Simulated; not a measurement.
# The cost of calculations on RuO2

RuO2 has 3 atoms, and is taken here with a charge of −1 and with spin multiplicity 2. A run at the CCSD(T)/def2-TZVPPD level (136 basis functions) took 42 s, on 4 threads of an Arm Neoverse V2, building on an earlier run. Every run below took under a minute.

Neighbour distances: Ru–O 1.69 Å. Single points, run with an electronic-structure code. Settings: unrestricted; no search from other starts; core potential; started from an earlier run. Hardware for each run: 4 threads of an Arm Neoverse V2.

| Method | Basis | Energy (hartree) | Correlation energy (hartree) | Wall time | Notes |
| --- | --- | --- | --- | --- | --- |
| PBE-D4 | def2-TZVPD (120 functions) | −245.36102 | – | 1.5 s | also forces |
| r²SCAN-D4 | def2-TZVPD (120 functions) | −245.43293 | – | 3.2 s |  |
| B3LYP-D4 | def2-TZVPD (120 functions) | −245.49248 | – | 1.6 s |  |
| LC-ωPBE | def2-TZVPD (120 functions) | −245.35645 | – | 3.7 s |  |
| ωB97M-V | def2-TZVPD (120 functions) | −245.31121 | – | 15 s |  |
| MP2 | def2-TZVPD (120 functions) | −244.87903 | −1.03708 | 3.2 s | 2 frozen orbitals |
| RPA@PBE | def2-TZVPD (120 functions) | −245.22035 | −1.45340 | 2.0 s | 2 frozen orbitals |
| CCSD(T) | def2-TZVPPD (136 functions) | −245.01742 | −1.16718 | 42 s | 2 frozen orbitals |

No ratio to PBE-D4/def2-TZVPD is drawn for the higher levels, since the runs differ in settings. The highest filled level lies above zero in at least one run, where the extra charge is then held only by the finite basis. ⟨S²⟩ of the unrestricted determinant reaches 1.17, against 0.75 for a pure spin state. The T1 diagnostic reaches 0.062, so coupled cluster is less dependable here than usual.

The CCSD(T)/def2-TZVPPD run was launched with `dft run in.yaml --threads 4 --pin off --events-out ev --progress --plain --max-ram 3916MiB`.

Times are wall-clock times, each measured once on a shared host, where other jobs can slow it. The program was a development build of December 2026, and later builds may differ in speed. The results hold for the settings shown, and need not be converged.
